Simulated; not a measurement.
The cost of calculations on CH7BOSi2

CH7BOSi2 (SMILES C[Si]1([SiH3])BO1) has 12 atoms, and is taken here as neutral and with spin multiplicity 1. A run at the CCSD(T)/def2-TZVPP level (275 basis functions) took 2.2 min, on 4 threads of an Arm Neoverse V2. Every run below took under five minutes.

Neighbour distances include: Si–Si 2.33 Å, Si–O 1.77 Å, Si–C 1.87 Å, B–Si 1.91 Å. Single points, run with an electronic-structure code. Each run used 4 threads of an Arm Neoverse V2.

Method     Basis                       Energy (hartree)  Correlation energy (hartree)  HOMO–LUMO gap (eV)  Dipole (D)  Wall time  Notes
PBE-D4     def2-TZVPP (275 functions)  −721.00483        –                             3.66                1.50        2.4 s      also forces
r²SCAN-D4  def2-TZVPP (275 functions)  −721.34803        –                             4.12                1.52        4.2 s      also forces
PBE0-D4    def2-TZVPP (275 functions)  −721.07322        –                             5.71                –           2.7 s
ωB97M-V    def2-TZVPP (275 functions)  −721.36871        –                             9.67                1.64        11 s       also forces
ωB97X-V    def2-TZVPP (275 functions)  −721.34356        –                             10.07               –           7.5 s
B2PLYP     def2-TZVPP (275 functions)  −721.11943        –                             –                   –           5.5 s      13 frozen orbitals
MP2        def2-QZVPP (521 functions)  −720.28519        −0.80541                      –                   –           21 s       13 frozen orbitals
CCSD(T)    def2-TZVPP (275 functions)  −720.29369        −0.83845                      –                   –           2.2 min    13 frozen orbitals

On like hardware and at like settings, r²SCAN-D4/def2-TZVPP took about 1.8 times as long as PBE-D4/def2-TZVPP, and ωB97M-V/def2-TZVPP about 4.5 times. No ratio to PBE-D4/def2-TZVPP is drawn for the other higher levels, since the runs differ in settings.

The CCSD(T)/def2-TZVPP run was launched with:
    dft run in.yaml --threads 4 --pin off --events-out ev --progress --plain --max-ram 10444MiB

Times are wall-clock times, each measured once on a host shared with other jobs, which makes it rough. The program was a development build of December 2026, and later builds may differ in speed. Unless noted, its times include a search for a lower state from other starts. Results belong to these settings; their convergence is not shown here.
